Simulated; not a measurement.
# C2HF2N: results and run times by method

C2HF2N (SMILES FC1=NC1F) has 6 atoms, and is taken here as neutral and with spin multiplicity 1. A run at the r²SCAN-D4/def2-SVP level (75 basis functions) finished in 0.95 s, on 2 threads of an Arm Neoverse V2. Every run below took under ten seconds.

Neighbour distances: C–F 1.29 to 1.36 Å, C–N 1.25 to 1.50 Å, C–C 1.44 Å, C–H 1.08 Å. Single points, computed with an electronic-structure code. Hardware for each run: 2 threads of an Arm Neoverse V2.

| Method | Basis | Energy (hartree) | HOMO–LUMO gap (eV) | Wall time | Notes |
| --- | --- | --- | --- | --- | --- |
| r²SCAN-D4 | def2-SVP (75 functions) | −330.74446 | 5.70 | 0.95 s | no search from other starts |
| HF | STO-3G (26 functions) | −325.08982 | – | 0.08 s |  |

No ratio is drawn from the two times, since the runs differ in settings.

The r²SCAN-D4/def2-SVP run was launched with `dft run input.yaml --threads 2 --pin off --max-ram 5220MiB --events-out events.jsonl --progress --plain --runs-dir runs`.

Each time is the wall time of a single run on a shared host, where other jobs can slow it. The times of the program are those of a development build of December 2026. Unless noted, its times include a search for a lower state from other starts. The results hold for the settings shown, and need not be converged.
